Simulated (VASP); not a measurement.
C: results and run times by method

The system is a crystal of composition C. A run at the r²SCAN level (9 atoms, 12×12×6 k mesh) took 6.8 min in VASP, with 1 MPI rank on an Intel Xeon.

Cell: 9 atoms, space group P6_222, edges of 3.129, 3.129 and 6.932 Å, angles of 90°, 90° and 120°, 6.53 Å³ per atom. Single points with forces and stress, computed with VASP 6.6.1. Settings: a 12×12×6 k mesh; no spin polarisation.

Method  Basis            Gap (eV)  Pressure (GPa)  Largest force (eV/Å)  Wall time  Hardware                                               Notes
PBE     PAW (C), 520 eV  none      0.5             0.047                 3.0 min    1 MPI rank, Intel Xeon Platinum 8259CL (Cascade Lake)  also fields on a grid
r²SCAN  PAW (C), 660 eV  none      −2.9            0.114                 6.8 min    1 MPI rank, Intel Xeon

No cost ratio is given, since the runs differ in hardware and settings. The time of r²SCAN includes a first step with PBE, which took 1.7 min.

Each step of the r²SCAN run was launched with:
    mpirun -np 1 vasp_std > vasp.out

Times are wall-clock times, each measured once on a shared host, where other jobs can slow it. The results hold for the settings shown, and need not be converged.
